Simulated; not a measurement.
# C2H7LiN: results and run times by method

C2H7LiN (SMILES CNC.[Li+]) has 11 atoms, and is taken here with a charge of +1 and with spin multiplicity 1. A run at the CCSD(T)/def2-TZVPPD level (252 basis functions) finished in 91 s, on 4 threads of an Arm Neoverse V1. Every run below took under five minutes.

Neighbour distances: C–N 1.48 Å, N–H 1.02 Å, C–H 1.09 Å. No bond of normal length joins Li and C2H7N, which come within 2.90 Å. Single points, run with an electronic-structure code. Settings: def2-TZVPPD (252 functions). Each run used 4 threads of an Arm Neoverse V1.

| Method | Energy (hartree) | Correlation energy (hartree) | HOMO–LUMO gap (eV) | Wall time | Notes |
| --- | --- | --- | --- | --- | --- |
| PBE-D4 | −142.33398 | – | – | 1.9 s |  |
| r²SCAN-D4 | −142.45070 | – | – | 3.5 s |  |
| B3LYP-D4 | −142.56280 | – | – | 2.3 s |  |
| PBE0-D4 | −142.35765 | – | 5.62 | 2.1 s |  |
| ωB97M-V | −142.45241 | – | – | 8.0 s |  |
| CCSD(T) | −142.24347 | −0.67216 | – | 91 s | 3 frozen orbitals |

At the same numerical settings on the same kind of machine, r²SCAN-D4 took about 1.8 times as long as PBE-D4, ωB97M-V about 4.2 times and CCSD(T) about 48 times.

The CCSD(T) run was launched with `dft run in.yaml --threads 4 --pin off --events-out ev --progress --plain --max-ram 9574MiB`.

Each time is the wall time of a single run on a host shared with other jobs, which makes it rough. The program was a development build of December 2026, and later builds may differ in speed. Unless noted, its times include a search for a lower state from other starts. Results belong to these settings; their convergence is not shown here.
